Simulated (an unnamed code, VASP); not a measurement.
# MgSiSb2: results and run times by method

The system is a crystal of composition MgSiSb2. A relaxation of cell and atoms at the r²SCAN+rVV10 level (4 atoms, 8×8×8 k mesh) needed 48 s in the unnamed code, on 2 threads of an Intel Xeon 6975P-C (Granite Rapids).

Starting cell: 4 atoms, space group R-3m, edges of 7.726 Å, angles of 28.7°, 23.43 Å³ per atom. Relaxation of cell and atoms, run with the unnamed code. Settings: plane waves to 500 eV with PAW; an 8×8×8 k mesh; no spin polarisation. r²SCAN+rVV10 took 48 s on 2 threads of an Intel Xeon 6975P-C (Granite Rapids). Result: relaxed volume 23.76 Å³/atom, no gap.

The cell is the same as at the start above. Single point with forces and stress, run with VASP 6.6.1. Settings: plane waves to 600 eV with PAW (Mg, Sb, Si); a 6×6×6 k mesh; no spin polarisation; PBEsol. Result: no gap, pressure 0.2 GPa, largest force 0.019 eV/Å.

The r²SCAN+rVV10 run was launched with `dft run input.yaml --threads 2 --pin off --max-ram 2211MiB --backend cpu --events-out ev --progress --plain --runs-dir out`.

Times are wall-clock times, each measured once on a shared host, where other jobs can slow it. The unnamed code was a development build of December 2026, and later builds may differ in speed. Results belong to these settings; their convergence is not shown here.
